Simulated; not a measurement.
# What PBE and r²SCAN cost for Ru5Si3

The system is a crystal of composition Ru5Si3. A relaxation of cell and atoms at the r²SCAN level (16 atoms, 8×4×10 k mesh) took 16 min, on 4 threads of an Intel Xeon at 2.5 GHz (Skylake/Cascade Lake).

Starting cell: 16 atoms, space group Pbam, edges of 5.282, 9.861 and 4.039 Å, angles of 90°, 13.15 Å³ per atom. Relaxations of cell and atoms, computed with an electronic-structure code. Settings: an 8×4×10 k mesh; no spin polarisation. Hardware for each run: 4 threads of an Intel Xeon at 2.5 GHz (Skylake/Cascade Lake).
- PBE-D3(BJ) (plane waves to 420 eV with PAW): 8.6 min; relaxed volume 12.76 Å³/atom, no gap
- PBEsol (plane waves to 420 eV with PAW): 8.4 min; relaxed volume 12.75 Å³/atom, no gap
- r²SCAN (plane waves to 500 eV with PAW): 16 min; relaxed volume 12.86 Å³/atom, no gap

No ratio to PBE-D3(BJ) is drawn for r²SCAN, since the runs differ in settings.

The r²SCAN run was launched with `dft run input.yaml --threads 4 --pin off --max-ram 10240MiB --backend cpu --events-out ev --progress --plain --runs-dir out`.

Each time is the wall time of a single run on a shared host, where other jobs can slow it. The program was a development build of December 2026, and later builds may differ in speed. Results belong to these settings; their convergence is not shown here.
